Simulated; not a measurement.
How long does PBE0 take for Ag3S?

Ag3S has 4 atoms, and is taken here as neutral and with spin multiplicity 2. A run at the PBE0-D4/def2-TZVP level (157 basis functions) needed 9.5 s, on 4 threads of an Intel Xeon at 2.5 GHz, building on an earlier run. Every run below took under a minute.

Neighbour distances: Ag–S 2.40 Å. Single points, run with an electronic-structure code. Settings: def2-TZVP (157 functions); unrestricted; no search from other starts; core potential; started from an earlier run. Each run used 4 threads of an Intel Xeon at 2.5 GHz.

Method     Energy (hartree)  Wall time
PBE-D4     −839.11669        6.0 s
r²SCAN-D4  −839.35382        16 s
PBE0-D4    −839.07993        9.5 s

No ratio to PBE-D4 is drawn for r²SCAN-D4 or PBE0-D4, because of a start from an earlier run.

The PBE0-D4 run was launched with:
    dft run in.yaml --threads 4 --pin off --events-out ev --progress --plain --max-ram 3916MiB

Each time is the wall time of a single run on a host shared with other jobs, which makes it rough. The times of the program are those of a development build of December 2026. Results belong to these settings; their convergence is not shown here.
